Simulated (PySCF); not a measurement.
# Timings for C9H16F: KT3 and PBE0

C9H16F (SMILES CC=C[C+](CF)C(C)(C)C) has 26 atoms, and is taken here with a charge of +1 and with spin multiplicity 1. An NMR calculation at the PBE0/6-31G* level (172 basis functions) finished in 29 s in PySCF, on 1 thread of an Arm Neoverse V2. Every run below took under a minute.

Neighbour distances: C–F 1.36 Å, C–C 1.37 to 1.55 Å, C–H 1.08 to 1.10 Å. NMR calculations, computed with PySCF 2.14.0 (with in-house routines). Settings: 6-31G* (172 functions); density fitting. Each one ran with 1 thread of an Arm Neoverse V2.

| Method | Mean C shielding (ppm) | Mean H shielding (ppm) | HOMO–LUMO gap (eV) | Wall time | Notes |
| --- | --- | --- | --- | --- | --- |
| KT3 | 105.2 | 29.05 | 3.16 | 51 s |  |
| PBE0 | 102.9 | 28.88 | 4.97 | 29 s | also field gradients |

No ratio is drawn from the two times, since the runs differ in settings.

Times are wall-clock times, each measured once on a host shared with other jobs, which makes it rough. Results belong to these settings; their convergence is not shown here.
